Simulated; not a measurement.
# The cost of calculations on CH2InSi

CH2InSi (SMILES [CH]1=[SiH][In]1) has 5 atoms, and is taken here as neutral and with spin multiplicity 2. A run at the CCSD(T)/def2-SVP level (68 basis functions) took 53 s, on 1 thread of an Intel Xeon at 2.5 GHz (Skylake/Cascade Lake).

Neighbour distances include: In–Si 3.09 Å, In–C 2.25 Å, Si–C 1.73 Å, Si–H 1.55 Å. Single points, run with an electronic-structure code. Settings: unrestricted; core potential. Each one ran with 1 thread of an Intel Xeon at 2.5 GHz (Skylake/Cascade Lake).
- PBE0 (def2-TZVPD, 154 functions; also forces): 33 s; energy −518.70272 hartree, dipole 1.63 D
- MP2 (def2-TZVPP, 151 functions; 10 frozen orbitals): 1.9 min; energy −517.63549 hartree, correlation energy −0.52611 hartree
- CCSD(T) (def2-SVP, 68 functions; 10 frozen orbitals): 53 s; energy −517.29609 hartree, correlation energy −0.33972 hartree

No ratio to PBE0/def2-TZVPD is drawn for MP2/def2-TZVPP or CCSD(T)/def2-SVP, since the runs differ in settings. ⟨S²⟩ of the unrestricted determinant reaches 0.99, against 0.75 for a pure spin state. The T1 diagnostic reaches 0.050, so coupled cluster is less dependable here than usual.

Another geometry was used too. Neighbour distances include: In–Si 3.06 Å, In–C 2.30 Å, Si–C 1.80 Å, Si–H 1.50 Å. Single point, computed with an electronic-structure code. Settings: def2-SVP (68 functions); unrestricted; no search from other starts; core potential. r²SCAN-D4 took 9.7 s on 1 thread of an Intel Xeon at 2.5 GHz (Skylake/Cascade Lake). Result: energy −518.71800 hartree.

The CCSD(T)/def2-SVP run was launched with `dft run input.yaml --threads 1 --pin off --max-ram 2610MiB --events-out events.jsonl --progress --plain --runs-dir runs`.

Each time is the wall time of a single run on a shared host, where other jobs can slow it. The program was a development build of December 2026, and later builds may differ in speed. Unless noted, its times include a search for a lower state from other starts. The results hold for the settings shown, and need not be converged.
